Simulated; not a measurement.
# Al2H2Cl4: results and run times by method

Al2H2Cl4 (SMILES [Cl][Al-]1([Cl])[Cl+][AlH2-][Cl+]1) has 8 atoms, and is taken here as neutral and with spin multiplicity 1. A run at the CCSD(T)/def2-SVP level (118 basis functions) took 9.0 s, on 2 threads of an Arm Neoverse V2.

Neighbour distances: Al–Cl 2.09 to 2.33 Å, Al–H 1.57 Å. Single points, computed with an electronic-structure code. Each run used 2 threads of an Arm Neoverse V2.
- MP2 (def2-TZVPP, 280 functions; 30 frozen orbitals): 9.3 s; energy −2324.30665 hartree, correlation energy −0.91631 hartree
- CCSD(T) (def2-SVP, 118 functions; 30 frozen orbitals): 9.0 s; energy −2323.33097 hartree, correlation energy −0.73602 hartree

No cost ratio is given, since the runs differ in settings.

Another geometry was used too. Neighbour distances: Al–Cl 2.02 to 2.27 Å, Al–H 1.54 Å. Single point, computed with an electronic-structure code. Settings: def2-SVP (118 functions); no search from other starts. r²SCAN-D4 took 3.0 s on 2 threads of an Arm Neoverse V2. Result: energy −2326.27089 hartree, HOMO–LUMO gap 6.74 eV.

The CCSD(T)/def2-SVP run was launched with `dft run input.yaml --threads 2 --pin off --max-ram 5220MiB --events-out events.jsonl --progress --plain --runs-dir runs`.

Each time is the wall time of a single run on a shared host, where other jobs can slow it. The times of the program are those of a development build of December 2026. Unless noted, its times include a search for a lower state from other starts. The results hold for the settings shown, and need not be converged.
